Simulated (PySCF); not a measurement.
# How long does B3LYP take for C4H9FOSi?

C4H9FOSi (SMILES C=C(O[SiH3])C(C)F) has 16 atoms, and is taken here as neutral and with spin multiplicity 1. An NMR calculation at the B3LYP/pcSseg-1 level (171 basis functions) needed 59 s in PySCF, on 1 thread of an Intel Xeon at 2.5 GHz. Every run below took under five minutes.

Neighbour distances include: Si–O 1.68 Å, C–F 1.37 Å, C–O 1.35 Å, C–C 1.34 to 1.51 Å. NMR calculations, computed with PySCF 2.14.0 (with in-house routines). Settings: pcSseg-1 (171 functions); density fitting. Each run used 1 thread of an Intel Xeon at 2.5 GHz.
- B3LYP: 59 s; mean C shielding 86.3 ppm, mean H shielding 27.80 ppm, HOMO–LUMO gap 6.74 eV
- PBE0 (also field gradients): 66 s; mean C shielding 92.3 ppm, mean H shielding 27.63 ppm, HOMO–LUMO gap 7.16 eV

No cost ratio is given, since the runs differ in settings.

Times are wall-clock times, each measured once on a host shared with other jobs, which makes it rough. Results belong to these settings; their convergence is not shown here.
